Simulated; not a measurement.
# What PBEsol and HSE06 cost for ZrO2

The system is a periodic cell of composition ZrO2. A run at the HSE06 level (96 atoms, 1×1×1 k mesh) finished in 44 s, on one NVIDIA GB300 GPU and 8 threads of an Arm Neoverse V2. Every run below took under a minute.

Cell: 96 atoms, space group P1, edges of 10.256, 10.423 and 10.590 Å, angles of 90°, 99.6° and 90°, 11.63 Å³ per atom. Single points with forces, populations and analysis of states, run with an electronic-structure code. Settings: plane waves to 420 eV with PAW; a 1×1×1 k mesh; no spin polarisation. Hardware for each run: one NVIDIA GB300 GPU and 8 threads of an Arm Neoverse V2.
- PBEsol (also stress): 4.0 s; gap 3.24 eV, largest force 2.986 eV/Å
- HSE06: 44 s; gap 4.81 eV, largest force 3.245 eV/Å

No ratio is drawn from the two times, since the runs differ in settings. The gap is 1.57 eV wider with HSE06 than with PBEsol. The forces show that the atoms are well away from equilibrium.

Times are wall-clock times, each measured once on a host shared with other jobs, which makes it rough. Other jobs may have used the GPU too. The program was a development build of December 2026, and later builds may differ in speed. Gaps are read on the k mesh, which can miss the band edges. Results belong to these settings; their convergence is not shown here.
